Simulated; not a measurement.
# The cost of calculations on ScCuSe2

The system is a crystal of composition ScCuSe2. A relaxation of cell and atoms at the r²SCAN+rVV10 level (8 atoms, 6×6×6 k mesh) needed 82 s, on 4 threads of an AMD EPYC 7B13 (Zen 3). Every run below took under five minutes.

Starting cell: 8 atoms, space group I-42d, edges of 7.095 Å, angles of 132.9°, 132.9° and 68.8°, 23.51 Å³ per atom. Relaxation of cell and atoms, computed with an electronic-structure code. Settings: plane waves to 500 eV with PAW; a 6×6×6 k mesh; no spin polarisation. r²SCAN+rVV10 took 82 s on 4 threads of an AMD EPYC 7B13 (Zen 3). Result: relaxed volume 23.89 Å³/atom, gap 1.24 eV.

Starting cell: 8 atoms, space group I-42d, edges of 7.190 Å, angles of 132.6°, 132.6° and 69.3°, 24.69 Å³ per atom. Relaxation of cell and atoms, run with an electronic-structure code. Settings: plane waves to 420 eV with PAW; an 8×8×8 k mesh; no spin polarisation. PBE took 57 s on 2 threads of an Intel Xeon 6975P-C (Granite Rapids). Result: relaxed volume 24.69 Å³/atom, gap 1.12 eV.

The r²SCAN+rVV10 run was launched with `dft run input.yaml --threads 4 --pin off --max-ram 4608MiB --backend cpu --events-out ev --progress --plain --runs-dir out`.

Times are wall-clock times, each measured once on a host shared with other jobs, which makes it rough. The program was a development build of December 2026, and later builds may differ in speed. Gaps are read on the k mesh, which can miss the band edges. Results belong to these settings; their convergence is not shown here.
